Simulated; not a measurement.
# C5CrO5 at 10 levels of theory: results, times and hardware

C5CrO5 has 11 atoms, and is taken here as neutral and with spin multiplicity 1. A run at the CCSD(T)/def2-SVP level (155 basis functions) needed 4.4 min, on 8 threads of an AMD EPYC (Zen 3). Every run below took under five minutes.

Neighbour distances: Cr–C 1.82 to 1.89 Å, C–O 1.14 to 1.15 Å. Single points, run with an electronic-structure code. Each one ran with 8 threads of an AMD EPYC (Zen 3).

| Method | Basis | Energy (hartree) | Dipole (D) | Wall time | Notes |
| --- | --- | --- | --- | --- | --- |
| LDA | def2-TZVPP | −1604.89433 | 2.05 | 20 s | also forces |
| PBE-D4 | def2-TZVPP | −1610.67400 | 2.07 | 25 s | also forces |
| B97M-V | def2-TZVPP | −1611.09648 | 2.24 | 51 s | also forces |
| r²SCAN-D4 | def2-TZVPP | −1611.16599 | 2.20 | 35 s | also forces |
| B3LYP-D4 | def2-TZVPP | −1611.47659 | 2.26 | 52 s | also forces |
| PBE0-D4 | def2-TZVPP | −1610.59574 | 2.25 | 49 s | also forces |
| ωB97M-V | def2-TZVPP | −1611.22197 | 2.29 | 88 s | also forces |
| PBE-QIDH | def2-TZVPP | −1610.38090 | – | 99 s |  |
| MP2 | def2-TZVPP | −1609.67996 | – | 2.5 min |  |
| CCSD(T) | def2-SVP (155 functions) | −1608.30115 | – | 4.4 min |  |

With matching settings and hardware, ωB97M-V/def2-TZVPP took about 1.7 times as long as B97M-V/def2-TZVPP. No ratio to B97M-V/def2-TZVPP is drawn for the other higher levels, because of different settings or possibly different loads on the hosts.

The CCSD(T)/def2-SVP run was launched with `dft run input.yaml --threads 8 --pin off --max-ram 18432MiB --backend cpu --events-out ev --progress --plain --runs-dir out`.

Times are wall-clock times, each measured once on a host shared with other jobs, which makes it rough. The program was a development build of December 2026, and later builds may differ in speed. Unless noted, its times include a search for a lower state from other starts. The results hold for the settings shown, and need not be converged.
